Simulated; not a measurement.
# C2H3AlOS: results and run times by method

C2H3AlOS (SMILES [OH][AlH][C]#CS) has 8 atoms, and is taken here as neutral and with spin multiplicity 1. A run at the CCSD(T)/def2-TZVPP level (219 basis functions) took 1.8 min, on 2 threads of an Arm Neoverse V1.

Neighbour distances include: C–S 1.67 Å, Al–O 1.69 Å, Al–C 1.90 Å, C–C 1.22 Å. Single points, run with an electronic-structure code. Each run used 2 threads of an Arm Neoverse V1.

| Method | Basis | Energy (hartree) | Correlation energy (hartree) | HOMO–LUMO gap (eV) | Dipole (D) | Wall time | Notes |
| --- | --- | --- | --- | --- | --- | --- | --- |
| LDA | def2-TZVPP (219 functions) | −790.26907 | – | 4.07 | – | 1.6 s |  |
| revPBE-D4 | def2-TZVPP (219 functions) | −793.79581 | – | 4.18 | – | 2.7 s |  |
| B97M-V | def2-TZVPP (219 functions) | −793.77447 | – | 4.55 | – | 12 s |  |
| r²SCAN-D4 | def2-TZVPP (219 functions) | −793.81468 | – | 4.62 | 2.55 | 6.5 s | also forces |
| CAM-B3LYP-D4 | def2-TZVPP (219 functions) | −793.90450 | – | 8.16 | – | 4.6 s |  |
| HSE06-D4 | def2-TZVPP (219 functions) | −793.50055 | – | 5.23 | – | 4.2 s |  |
| PBE0-D4 | def2-TZVPP (219 functions) | −793.52176 | – | 5.98 | – | 3.9 s |  |
| PBE-QIDH | def2-TZVPP (219 functions) | −793.32037 | – | – | – | 7.5 s | 13 frozen orbitals |
| MP2 | def2-QZVPP (401 functions) | −792.76275 | −0.84707 | – | – | 23 s | 13 frozen orbitals |
| RPA@PBE | def2-TZVPP (219 functions) | −793.10021 | −1.26809 | – | – | 7.0 s | 13 frozen orbitals |
| CCSD(T) | def2-TZVPP (219 functions) | −792.74449 | −0.85391 | – | – | 1.8 min | 13 frozen orbitals |

With matching settings and hardware, PBE-QIDH/def2-TZVPP took about 4.6 times as long as LDA/def2-TZVPP, RPA@PBE/def2-TZVPP about 4.2 times and CCSD(T)/def2-TZVPP about 64 times. No ratio to LDA/def2-TZVPP is drawn for r²SCAN-D4/def2-TZVPP or MP2/def2-QZVPP, since the runs differ in settings.

The CCSD(T)/def2-TZVPP run was launched with `dft run in.yaml --threads 2 --pin off --events-out ev --progress --plain --max-ram 4352MiB`.

Times are wall-clock times, each measured once on a host shared with other jobs, which makes it rough. The program was a development build of December 2026, and later builds may differ in speed. Unless noted, its times include a search for a lower state from other starts. Results belong to these settings; their convergence is not shown here.
